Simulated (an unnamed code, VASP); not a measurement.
Timings for Ra2Ge: PBE, HSE06

The system is a crystal of composition Ra2Ge. A run at the HSE06 level (3 atoms, 4×4×4 k mesh) took 33 min in VASP, with 1 MPI rank on an Intel Xeon.

Cell: 3 atoms, space group Fm-3m, edges of 5.850 Å, angles of 60°, 47.19 Å³ per atom. Single points, run with VASP 6.6.1. Settings: no spin polarisation. Each run used 1 MPI rank on an Intel Xeon.

Method  Basis                      k mesh  Gap (eV)  Pressure (GPa)  Wall time  Notes
PBE     PAW (Ge_d, Ra_sv), 500 eV  8×8×8   none      0.0             2.4 min    also fields on a grid
HSE06   PAW (Ge_d, Ra_sv), 410 eV  4×4×4   none      −0.1            33 min

No ratio is drawn from the two times, since the runs differ in settings. The time of HSE06 includes a first step with PBE, which took 23 s.

Another cell: 3 atoms, space group Fm-3m, edges of 5.851 Å, angles of 60°, 47.20 Å³ per atom. Single points with forces, stress and populations, run with the unnamed code. Settings: plane waves to 600 eV with PAW; an 8×8×8 k mesh; no spin polarisation. Each one ran with 2 threads of an AMD EPYC 7R43 (Zen 3).

Method  Gap (eV)  Pressure (GPa)  Notes
PBEsol  none      −1.2
r²SCAN  none      −0.1            also fields on a grid

Each step of the HSE06 run was launched with:
    mpirun -np 1 vasp_std > vasp.out

Each time is the wall time of a single run on a shared host, where other jobs can slow it. The unnamed code was a development build of December 2026. The results hold for the settings shown, and need not be converged.
